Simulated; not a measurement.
# What PBE and CCSD(T) cost for Na6B

Na6B has 7 atoms, and is taken here with a charge of +1 and with spin multiplicity 1. A run at the CCSD(T)/def2-SVP level (104 basis functions) took 20 s, on 4 threads of an Arm Neoverse V1, building on an earlier run.

Neighbour distances: Na–Na 3.60 to 3.61 Å, Na–B 2.55 Å. Single points, run with an electronic-structure code. Settings: no search from other starts. Each one ran with 4 threads of an Arm Neoverse V1.

| Method | Basis | Energy (hartree) | Correlation energy (hartree) | HOMO–LUMO gap (eV) | Wall time | Notes |
| --- | --- | --- | --- | --- | --- | --- |
| PBE-D4 | def2-TZVP (223 functions) | −997.71892 | – | 0.94 | 4.6 s | started from an earlier run; also forces |
| r²SCAN-D4 | def2-TZVP (223 functions) | −998.23519 | – | 1.03 | 8.5 s | started from an earlier run |
| HF | STO-3G (59 functions) | −982.79274 | – | 8.28 | 0.20 s |  |
| BHLYP-D4 | def2-TZVP (223 functions) | −998.36115 | – | 2.82 | 6.5 s | started from an earlier run |
| CAM-B3LYP-D4 | def2-TZVP (223 functions) | −998.34098 | – | 3.38 | 7.5 s | started from an earlier run |
| PBE0-D4 | def2-TZVP (223 functions) | −997.79680 | – | 1.94 | 6.5 s | started from an earlier run |
| MP2 | def2-TZVP (223 functions) | −996.80905 | −1.21377 | – | 8.0 s | 7 frozen orbitals; started from an earlier run |
| CCSD(T) | def2-SVP (104 functions) | −995.43824 | −0.22005 | – | 20 s | 7 frozen orbitals; started from an earlier run |

No ratio to PBE-D4/def2-TZVP is drawn for the higher levels, since the runs differ in settings.

The CCSD(T)/def2-SVP run was launched with `dft run in.yaml --threads 4 --pin off --events-out ev --progress --plain --max-ram 4787MiB`.

Times are wall-clock times, each measured once on a shared host, where other jobs can slow it. The times of the program are those of a development build of December 2026. The results hold for the settings shown, and need not be converged.
